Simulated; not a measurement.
The cost of calculations on CH4AlGe

CH4AlGe has 7 atoms, and is taken here as neutral and with spin multiplicity 2. A run at the r²SCAN-D4/def2-SVP level (84 basis functions) needed 11 s, on 1 thread of an AMD EPYC (Zen 3). Every run below took under a minute.

Neighbour distances include: Al–Ge 2.57 Å, Ge–C 1.97 Å, Al–C 2.04 Å, Al–H 1.55 to 1.57 Å. Single points, run with an electronic-structure code. Settings: unrestricted. Each one ran with 1 thread of an AMD EPYC (Zen 3).

Method     Basis                    Energy (hartree)  Wall time  Notes
r²SCAN-D4  def2-SVP (84 functions)  −2359.44412       11 s       no search from other starts
HF         STO-3G (36 functions)    −2330.39237       2.7 s

No ratio is drawn from the two times, since the runs differ in settings.

The r²SCAN-D4/def2-SVP run was launched with:
    dft run input.yaml --threads 1 --pin off --max-ram 2610MiB --events-out events.jsonl --progress --plain --runs-dir runs

Times are wall-clock times, each measured once on a shared host, where other jobs can slow it. The times of the program are those of a development build of December 2026. Unless noted, its times include a search for a lower state from other starts. Results belong to these settings; their convergence is not shown here.
